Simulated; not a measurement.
# C2H7BeSi at 3 levels of theory: results, times and hardware

C2H7BeSi (SMILES [BeH][CH2][SiH+]C) has 11 atoms, and is taken here with a charge of +1 and with spin multiplicity 1. A run at the CCSD(T)/def2-TZVP level (160 basis functions) took 25 s, on 2 threads of an Arm Neoverse V1. Every run below took under a minute.

Neighbour distances include: Si–C 1.79 to 1.83 Å, Be–C 1.73 Å, Si–H 1.48 Å, C–H 1.10 to 1.11 Å. Single points, run with an electronic-structure code. Each one ran with 2 threads of an Arm Neoverse V1.

| Method | Basis | Energy (hartree) | Correlation energy (hartree) | HOMO–LUMO gap (eV) | Wall time | Notes |
| --- | --- | --- | --- | --- | --- | --- |
| PBE0 | def2-TZVPD (202 functions) | −384.16637 | – | 5.56 | 5.1 s | also forces |
| CCSD(T) | def2-TZVP (160 functions) | −383.74299 | −0.57438 | – | 25 s | 7 frozen orbitals |

No cost ratio is given, since the runs differ in settings.

Another geometry was used too. Neighbour distances include: Si–C 1.85 to 1.88 Å, Be–C 1.77 Å, Si–H 1.45 Å, C–H 1.09 to 1.10 Å. Single point, computed with an electronic-structure code. Settings: def2-SVP (90 functions); no search from other starts. r²SCAN-D4 took 1.5 s on 2 threads of an Arm Neoverse V1. Result: energy −384.11297 hartree.

The CCSD(T)/def2-TZVP run was launched with `dft run input.yaml --threads 2 --pin off --max-ram 4350MiB --events-out events.jsonl --progress --plain --runs-dir runs`.

Times are wall-clock times, each measured once on a host shared with other jobs, which makes it rough. The times of the program are those of a development build of December 2026. Unless noted, its times include a search for a lower state from other starts. Results belong to these settings; their convergence is not shown here.
